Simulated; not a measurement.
# Timings for SiSe2: PBE, CCSD(T) and more

SiSe2 has 3 atoms, and is taken here as neutral and with spin multiplicity 1. A run at the CCSD(T)/def2-TZVPP level (138 basis functions) finished in 6.0 s, on 4 threads of an Arm Neoverse V1, building on an earlier run.

Neighbour distances: Se–Se 2.45 Å, Si–Se 2.28 Å. Single points, computed with an electronic-structure code. Settings: no search from other starts; started from an earlier run. Hardware for each run: 4 threads of an Arm Neoverse V1.

| Method | Basis | Energy (hartree) | Correlation energy (hartree) | HOMO–LUMO gap (eV) | Dipole (D) | Wall time | Notes |
| --- | --- | --- | --- | --- | --- | --- | --- |
| LDA | def2-TZVP (133 functions) | −5084.66731 | – | 1.80 | – | 1.1 s |  |
| PBE-D4 | def2-TZVP (133 functions) | −5091.79126 | – | 1.83 | 1.06 | 1.1 s | also forces |
| r²SCAN-D4 | def2-TZVP (133 functions) | −5092.59458 | – | 2.11 | – | 2.4 s |  |
| CAM-B3LYP-D4 | def2-TZVP (133 functions) | −5092.89006 | – | 5.80 | – | 1.8 s |  |
| PBE0-D4 | def2-TZVP (133 functions) | −5091.96020 | – | 3.57 | – | 2.0 s |  |
| CCSD(T) | def2-TZVPP (138 functions) | −5089.32519 | −0.66886 | – | – | 6.0 s | 23 frozen orbitals |

No ratio to PBE-D4/def2-TZVP is drawn for the higher levels, since the runs differ in settings.

The CCSD(T)/def2-TZVPP run was launched with `dft run in.yaml --threads 4 --pin off --events-out ev --progress --plain --max-ram 3916MiB`.

Each time is the wall time of a single run on a shared host, where other jobs can slow it. The times of the program are those of a development build of December 2026. The results hold for the settings shown, and need not be converged.
